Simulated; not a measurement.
# Timings for C4H4BrNS: r²SCAN, CCSD(T) and more

C4H4BrNS (SMILES Nc1ccc(Br)s1) has 11 atoms, and is taken here as neutral and with spin multiplicity 1. A run at the CCSD(T)/def2-SVP level (140 basis functions) finished in 68 s, on 2 threads of an Arm Neoverse V1. Every run below took under five minutes.

Neighbour distances include: C–Br 1.86 Å, C–S 1.74 Å, C–N 1.38 Å, C–C 1.36 to 1.43 Å. Single points, computed with an electronic-structure code. Each one ran with 2 threads of an Arm Neoverse V1.
- MP2 (def2-TZVPP, 301 functions; 19 frozen orbitals): 21 s; energy −3179.54812 hartree, correlation energy −1.29322 hartree
- CCSD(T) (def2-SVP, 140 functions; 19 frozen orbitals): 68 s; energy −3178.69061 hartree, correlation energy −1.12782 hartree

No cost ratio is given, since the runs differ in settings.

Another geometry was used too. Neighbour distances include: C–Br 1.88 Å, C–S 1.74 Å, C–N 1.37 Å, C–C 1.35 to 1.41 Å. Single point, computed with an electronic-structure code. Settings: def2-SVP (140 functions); no search from other starts. r²SCAN-D4 took 4.8 s on 2 threads of an Arm Neoverse V1. Result: energy −3181.17231 hartree, HOMO–LUMO gap 4.00 eV.

The CCSD(T)/def2-SVP run was launched with `dft run input.yaml --threads 2 --pin off --max-ram 5220MiB --events-out events.jsonl --progress --plain --runs-dir runs`.

Each time is the wall time of a single run on a host shared with other jobs, which makes it rough. The program was a development build of December 2026, and later builds may differ in speed. Unless noted, its times include a search for a lower state from other starts. Results belong to these settings; their convergence is not shown here.
